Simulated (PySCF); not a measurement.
# Timings for HgH4S2: BP86, B3LYP and more

HgH4S2 has 7 atoms, and is taken here with a charge of +2 and with spin multiplicity 1. A run at the B3LYP level (88 basis functions) finished in 3.0 s in PySCF, on 2 threads of an Arm Neoverse V1, building on an earlier run. Every run below took under ten seconds.

Neighbour distances: Hg–S 2.50 Å, S–H 1.38 Å. Single points with forces, run with PySCF 2.14.0. Settings: Hg def2-SVP with ECP60, S def2-SVP, H def2-SVP (88 functions); density fitting; started from an earlier run. Each one ran with 2 threads of an Arm Neoverse V1.
- BP86: 3.2 s; energy −951.54401 hartree, HOMO–LUMO gap 4.13 eV
- TPSS: 4.7 s; energy −951.33031 hartree, HOMO–LUMO gap 4.32 eV
- r²SCAN: 4.5 s; energy −951.32808 hartree, HOMO–LUMO gap 4.50 eV
- B3LYP: 3.0 s; energy −951.40668 hartree, HOMO–LUMO gap 5.57 eV

No ratio to BP86 is drawn for TPSS, r²SCAN or B3LYP, because of a start from an earlier run.

The B3LYP run was launched with `OMP_NUM_THREADS=2 python run.py`.

Each time is the wall time of a single run on a host shared with other jobs, which makes it rough. Results belong to these settings; their convergence is not shown here.
